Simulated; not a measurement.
# Timings for GaBGeH2Cl: HF and r²SCAN

GaBGeH2Cl has 6 atoms, and is taken here as neutral and with spin multiplicity 2. A run at the r²SCAN-D4/def2-SVP level (106 basis functions) finished in 4.2 s, on 2 threads of an Intel Xeon Platinum 8488C (Sapphire Rapids). Every run below took under a minute.

Neighbour distances include: Ga–Ge 2.67 Å, Ge–Cl 2.44 Å, Ga–Cl 2.53 Å, B–Ge 2.07 Å. Single points, run with an electronic-structure code. Settings: unrestricted. Each one ran with 2 threads of an Intel Xeon Platinum 8488C (Sapphire Rapids).
- r²SCAN-D4 (def2-SVP, 106 functions; no search from other starts): 4.2 s; energy −4487.37468 hartree
- HF (STO-3G, 52 functions): 17 s; energy −4432.82383 hartree

No ratio is drawn from the two times, since the runs differ in settings. ⟨S²⟩ of the unrestricted determinant reaches 1.82, against 0.75 for a pure spin state.

The r²SCAN-D4/def2-SVP run was launched with `dft run input.yaml --threads 2 --pin off --max-ram 4350MiB --events-out events.jsonl --progress --plain --runs-dir runs`.

Times are wall-clock times, each measured once on a shared host, where other jobs can slow it. The times of the program are those of a development build of December 2026. Unless noted, its times include a search for a lower state from other starts. Results belong to these settings; their convergence is not shown here.
